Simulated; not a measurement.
RuH2: results and run times by method

RuH2 has 3 atoms, and is taken here as neutral and with spin multiplicity 5, which need not be its ground state. A run at the CCSD(T)/def2-QZVPP level (148 basis functions) took 53 s, on one NVIDIA H100 GPU and 2 threads of an AMD EPYC 7R13 (Zen 3). Every run below took under five minutes.

Neighbour distances: Ru–H 1.56 Å. Single points, run with an electronic-structure code. Settings: unrestricted; core potential.

Method    Basis                       Energy (hartree)  Correlation energy (hartree)  Wall time  Hardware                                            Notes
PBE       def2-SVP (41 functions)     −95.93088         –                             31 s       1 thread, AMD EPYC
r²SCAN    def2-SVP (41 functions)     −95.95866         –                             58 s       1 thread, AMD EPYC
HF        def2-SVP (41 functions)     −95.15809         –                             10 s       1 thread, AMD EPYC
B3LYP     def2-SVP (41 functions)     −95.95182         –                             28 s       1 thread, AMD EPYC
HSE06     def2-SVP (41 functions)     −95.90171         –                             30 s       1 thread, AMD EPYC
ωB97M-V   def2-SVP (41 functions)     −95.81072         –                             1.7 min    1 thread, AMD EPYC
B2PLYP    def2-SVP (41 functions)     −95.69897         –                             27 s       1 thread, AMD EPYC                                  4 frozen orbitals
RPA@PBE   def2-SVP (41 functions)     −95.44811         −0.31347                      46 s       1 thread, AMD EPYC                                  4 frozen orbitals
CCSD(T)   def2-SVP (41 functions)     −95.35272         −0.19463                      94 s       1 thread, AMD EPYC                                  4 frozen orbitals
CCSD(T)   def2-QZVPP (148 functions)  −95.46793         −0.27822                      53 s       1 × NVIDIA H100 + 2 threads, AMD EPYC 7R13 (Zen 3)  4 frozen orbitals
CCSDT(Q)  def2-SVP (41 functions)     −95.35507         −0.19698                      2.9 min    1 thread, AMD EPYC                                  4 frozen orbitals

No ratio to PBE/def2-SVP is drawn for the higher levels, because of different hardware or settings or searches for a lower state. CCSDT(Q)/def2-SVP lies 2.35 millihartree below CCSD(T)/def2-SVP. A busy host probably lengthened the run of HF/def2-SVP.

The CCSD(T)/def2-QZVPP run was launched with:
    dft run in.yaml --threads 2 --pin off --events-out ev --progress --plain --max-ram 24576MiB --backend cuda --devices 0, --max-vram 18GiB

Each time is the wall time of a single run on a shared host, where other jobs can slow it. Other jobs may have used the GPU too. The times of the program are those of a development build of December 2026. Unless noted, its times include a search for a lower state from other starts. Results belong to these settings; their convergence is not shown here.
